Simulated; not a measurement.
# Timings for SiO2: PBE and r²SCAN

The system is a periodic cell of composition SiO2. A run at the r²SCAN level (24 atoms, 4×4×4 k mesh) needed 84 s, on 1 thread of an Intel Xeon Platinum 8175M (Skylake). Every run below took under five minutes.

Cell: 24 atoms, space group I-42m, edges of 7.674 Å, angles of 106.7°, 106.7° and 115.1°, 14.39 Å³ per atom. Single points with forces and stress, run with an electronic-structure code. Settings: a 4×4×4 k mesh; no spin polarisation.

| Method | Basis | Gap (eV) | Pressure (GPa) | Largest force (eV/Å) | Wall time | Hardware | Notes |
| --- | --- | --- | --- | --- | --- | --- | --- |
| PBE | PAW, 420 eV | 5.83 | 4.6 | 0.405 | 6.2 s | 4 threads, Intel Xeon at 2.6 GHz (Ice Lake) |  |
| r²SCAN | PAW, 500 eV | 6.49 | −0.2 | 0.050 | 84 s | 1 thread, Intel Xeon Platinum 8175M (Skylake) | also populations and field gradients |

No cost ratio is given, since the runs differ in hardware and settings.

The r²SCAN run was launched with `dft run input.yaml --threads 1 --pin off --max-ram 3072MiB --backend cpu --events-out ev --progress --plain --runs-dir out`.

Each time is the wall time of a single run on a host shared with other jobs, which makes it rough. The program was a development build of December 2026, and later builds may differ in speed. Gaps are read on the k mesh, which can miss the band edges. The results hold for the settings shown, and need not be converged.
